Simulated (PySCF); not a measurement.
# What CAM-B3LYP and PBE0 cost for C8H10O2

C8H10O2 (SMILES COc1ccc(OC)cc1) has 20 atoms, and is taken here as neutral and with spin multiplicity 1. An NMR calculation at the PBE0/pcSseg-1 level (220 basis functions) finished in 35 s in PySCF, on 1 thread of an Arm Neoverse V1.

Neighbour distances: C–O 1.37 to 1.41 Å, C–C 1.37 to 1.40 Å, C–H 1.08 to 1.10 Å. NMR calculation, computed with PySCF 2.14.0 (with in-house routines). Settings: pcSseg-1 (220 functions); density fitting. PBE0 took 35 s on 1 thread of an Arm Neoverse V1. Result: mean C shielding 73.7 ppm, mean H shielding 26.63 ppm, HOMO–LUMO gap 5.70 eV.

Another geometry was used too. Neighbour distances: C–O 1.35 to 1.40 Å, C–C 1.39 to 1.40 Å, C–H 1.09 to 1.11 Å. Single point, run with PySCF 2.14.0 (with in-house routines). Settings: def2-SVPD (286 functions); density fitting; continuum solvent, chloroform. CAM-B3LYP took 37 s on 1 thread of an Arm Neoverse V1. Result: energy −460.75955 hartree, HOMO–LUMO gap 7.79 eV.

Times are wall-clock times, each measured once on a host shared with other jobs, which makes it rough. The results hold for the settings shown, and need not be converged.
